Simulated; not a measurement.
# What HF and r²SCAN cost for GaGeH3O

GaGeH3O (SMILES [O]=[Ge+][GaH3-]) has 6 atoms, and is taken here as neutral and with spin multiplicity 1. A run at the r²SCAN-D4/def2-SVP level (93 basis functions) finished in 1.5 s, on 2 threads of an Intel Xeon Platinum 8259CL (Cascade Lake). Every run below took under ten seconds.

Neighbour distances: Ga–Ge 2.87 Å, Ge–O 1.58 Å, Ga–H 1.56 to 1.57 Å. Single points, run with an electronic-structure code. Each run used 2 threads of an Intel Xeon Platinum 8259CL (Cascade Lake).
- r²SCAN-D4 (def2-SVP, 93 functions; no search from other starts): 1.5 s; energy −4078.22322 hartree, HOMO–LUMO gap 3.81 eV
- HF (STO-3G, 44 functions): 0.50 s; energy −4028.15138 hartree

No ratio is drawn from the two times, since the runs differ in settings.

The r²SCAN-D4/def2-SVP run was launched with `dft run input.yaml --threads 2 --pin off --max-ram 4350MiB --events-out events.jsonl --progress --plain --runs-dir runs`.

Each time is the wall time of a single run on a shared host, where other jobs can slow it. The times of the program are those of a development build of December 2026. Unless noted, its times include a search for a lower state from other starts. Results belong to these settings; their convergence is not shown here.
